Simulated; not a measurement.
# AgF4 at 9 levels of theory: results, times and hardware

AgF4 has 5 atoms, and is taken here with a charge of −1 and with spin multiplicity 1. A run at the CCSD(T)/def2-SVPD level (126 basis functions) finished in 9.0 s, on 4 threads of an Arm Neoverse V2, building on an earlier run. Every run below took under ten seconds.

Neighbour distances: Ag–F 1.92 Å. Single points, run with an electronic-structure code. Settings: no search from other starts; core potential; started from an earlier run. Hardware for each run: 4 threads of an Arm Neoverse V2.

| Method | Basis | Energy (hartree) | Correlation energy (hartree) | HOMO–LUMO gap (eV) | Wall time | Notes |
| --- | --- | --- | --- | --- | --- | --- |
| LDA | def2-TZVPD (200 functions) | −543.84440 | – | 2.16 | 0.75 s |  |
| PBE-D4 | def2-TZVPD (200 functions) | −546.26436 | – | 2.23 | 1.2 s |  |
| r²SCAN-D4 | def2-TZVPD (200 functions) | −546.50841 | – | 2.58 | 2.4 s |  |
| BHLYP-D4 | def2-TZVPD (200 functions) | −546.31691 | – | 8.05 | 1.9 s |  |
| HSE06-D4 | def2-TZVPD (200 functions) | −546.18441 | – | 4.28 | 1.8 s |  |
| ωB97M-V | def2-TZVPD (200 functions) | −546.42082 | – | 9.75 | 5.5 s |  |
| MP2 | def2-TZVPD (200 functions) | −545.58636 | −1.60022 | – | 1.9 s | 4 frozen orbitals |
| RPA@PBE | def2-TZVPD (200 functions) | −546.17191 | −2.28909 | – | 3.5 s | 4 frozen orbitals |
| CCSD(T) | def2-SVPD (126 functions) | −544.74115 | −1.26565 | – | 9.0 s | 4 frozen orbitals |

No ratio to PBE-D4/def2-TZVPD is drawn for the higher levels, because of different settings or a start from an earlier run.

The CCSD(T)/def2-SVPD run was launched with `dft run in.yaml --threads 4 --pin off --events-out ev --progress --plain --max-ram 3916MiB`.

Times are wall-clock times, each measured once on a host shared with other jobs, which makes it rough. The times of the program are those of a development build of December 2026. The results hold for the settings shown, and need not be converged.
